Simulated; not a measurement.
How long does r²SCAN take for CH6AlGa?

CH6AlGa has 9 atoms, and is taken here as neutral and with spin multiplicity 1. A run at the r²SCAN-D4/def2-SVP level (94 basis functions) finished in 1.8 s, on 2 threads of an Arm Neoverse V1. Every run below took under ten seconds.

Neighbour distances: Ga–Al 2.62 Å, Al–H 1.64 Å, C–H 1.08 to 1.09 Å. No bond of normal length joins CH4, GaAlH and H, which come within 2.12 Å. Single points, run with an electronic-structure code. Hardware for each run: 2 threads of an Arm Neoverse V1.

Method     Basis                    Energy (hartree)  Wall time  Notes
r²SCAN-D4  def2-SVP (94 functions)  −2208.49468       1.8 s      no search from other starts
HF         STO-3G (38 functions)    −2180.57842       0.77 s

No ratio is drawn from the two times, since the runs differ in settings.

The r²SCAN-D4/def2-SVP run was launched with:
    dft run input.yaml --threads 2 --pin off --max-ram 4350MiB --events-out events.jsonl --progress --plain --runs-dir runs

Each time is the wall time of a single run on a host shared with other jobs, which makes it rough. The times of the program are those of a development build of December 2026. Unless noted, its times include a search for a lower state from other starts. The results hold for the settings shown, and need not be converged.
